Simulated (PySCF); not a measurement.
# C5H10F2OSi at 2 levels of theory: results, times and hardware

C5H10F2OSi (SMILES C=CCC(O[SiH3])C(F)F) has 19 atoms, and is taken here as neutral and with spin multiplicity 1. An NMR calculation at the PBE0/pcSseg-1 level (210 basis functions) needed 98 s in PySCF, on 1 thread of an Intel Xeon at 2.5 GHz. Every run below took under five minutes.

Neighbour distances include: Si–O 1.68 Å, C–F 1.35 to 1.36 Å, C–O 1.40 Å, C–C 1.33 to 1.53 Å. NMR calculations, computed with PySCF 2.14.0 (with in-house routines). Settings: pcSseg-1 (210 functions); density fitting. Hardware for each run: 1 thread of an Intel Xeon at 2.5 GHz.
- PBE0 (continuum solvent, tetrahydrofuran): 98 s; mean C shielding 83.3 ppm, mean H shielding 26.61 ppm, HOMO–LUMO gap 7.65 eV
- ωB97X-D: 2.0 min; mean C shielding 83.5 ppm, mean H shielding 26.85 ppm, HOMO–LUMO gap 11.34 eV

No ratio is drawn from the two times, since the runs differ in settings.

Each time is the wall time of a single run on a shared host, where other jobs can slow it. The results hold for the settings shown, and need not be converged.
